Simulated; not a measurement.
# Be32AsSe31: results and run times by method

The system is a supercell of composition Be32AsSe31 with a charge of +1 per cell. A run at the HSE06 level (64 atoms, 1×1×1 shifted k mesh) needed 36 s, on one NVIDIA GB200 GPU and 8 threads of an Arm Neoverse V2. Every run below took under a minute.

Cell: 64 atoms, edges of 10.258 Å, angles of 90°, 16.86 Å³ per atom. Single point with forces, populations and analysis of states, computed with an electronic-structure code. Settings: plane waves to 420 eV with PAW; a 1×1×1 shifted k mesh; spin-polarised; symmetry off. HSE06 took 36 s on one NVIDIA GB200 GPU and 8 threads of an Arm Neoverse V2. Result: largest force 0.431 eV/Å.

At one k point in this cell, the results of HSE06 may be off.

Starting cell: 64 atoms, edges of 10.258 Å, angles of 90°, 16.86 Å³ per atom. Its atoms' positions may differ from those above. Relaxation of the atoms, computed with an electronic-structure code. Further output: populations. Settings: plane waves to 420 eV with PAW; a 1×1×1 shifted k mesh; spin-polarised; symmetry off. PBEsol took 9.5 s on one NVIDIA GB300 GPU and 8 threads of an Arm Neoverse V2. Result: gap 0.24 eV, net moment 2.00 μB.

The HSE06 run was launched with `dft run in.yaml --threads 8 --pin off --max-ram 118750MiB --runs-dir r --events-out ev --progress --plain --backend cuda --devices 0, --max-vram 170GiB`.

Times are wall-clock times, each measured once on a host shared with other jobs, which makes it rough. Other jobs may have used the GPU too. The program was a development build of December 2026, and later builds may differ in speed. With spin, its times can include a search for a lower state. Gaps lie between the cell's highest filled and lowest empty level on the k mesh. The results hold for the settings shown, and need not be converged.
